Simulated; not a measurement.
# How long does CCSD(T) take for CH3Al2FGe?

CH3Al2FGe has 8 atoms, and is taken here as neutral and with spin multiplicity 1. A run at the CCSD(T)/def2-SVP level (111 basis functions) needed 12 s, on 2 threads of an Arm Neoverse V2. Every run below took under a minute.

Neighbour distances include: Al–Ge 2.47 Å, Ge–C 2.03 Å, Al–Al 2.63 Å, Al–F 1.67 Å. Single points, computed with an electronic-structure code. Hardware for each run: 2 threads of an Arm Neoverse V2.

| Method | Basis | Energy (hartree) | Correlation energy (hartree) | Wall time | Notes |
| --- | --- | --- | --- | --- | --- |
| MP2 | def2-TZVPP (236 functions) | −2699.17702 | −0.82407 | 8.1 s | 21 frozen orbitals |
| CCSD(T) | def2-SVP (111 functions) | −2698.47276 | −0.72759 | 12 s | 21 frozen orbitals |

No cost ratio is given, since the runs differ in settings.

The CCSD(T)/def2-SVP run was launched with `dft run input.yaml --threads 2 --pin off --max-ram 4350MiB --events-out events.jsonl --progress --plain --runs-dir runs`.

Times are wall-clock times, each measured once on a shared host, where other jobs can slow it. The program was a development build of December 2026, and later builds may differ in speed. Unless noted, its times include a search for a lower state from other starts. The results hold for the settings shown, and need not be converged.
